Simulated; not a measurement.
What PBE0 and PBE0-DH cost for C3H7ClMgO

C3H7ClMgO has 13 atoms, and is taken here with a charge of +1 and with spin multiplicity 2. A run at the PBE0-DH/ANO-RCC-VTZP level (286 basis functions) took 3.3 min, on 4 threads of an Arm Neoverse V1.

Neighbour distances include: Mg–Cl 2.20 Å, Mg–O 1.76 Å, C–O 1.38 Å, C–C 1.52 Å. Single point, computed with an electronic-structure code. Settings: def2-SVPD (187 functions); unrestricted. PBE0 took 48 s on 2 threads of an Intel Xeon Platinum 8375C (Ice Lake). Result: energy −852.98740 hartree.

Another geometry was used too. Neighbour distances include: Mg–Cl 2.18 Å, Mg–O 1.75 Å, C–O 1.39 Å, C–C 1.52 Å. Single point, run with an electronic-structure code. Settings: ANO-RCC-VTZP (286 functions); unrestricted. PBE0-DH (10 frozen orbitals) took 3.3 min on 4 threads of an Arm Neoverse V1. Result: energy −855.25010 hartree.

The PBE0-DH/ANO-RCC-VTZP run was launched with:
    dft run in.yaml --threads 4 --pin off --events-out ev --progress --plain --max-ram 11315MiB

Times are wall-clock times, each measured once on a host shared with other jobs, which makes it rough. The program was a development build of December 2026, and later builds may differ in speed. Unless noted, its times include a search for a lower state from other starts. The results hold for the settings shown, and need not be converged.
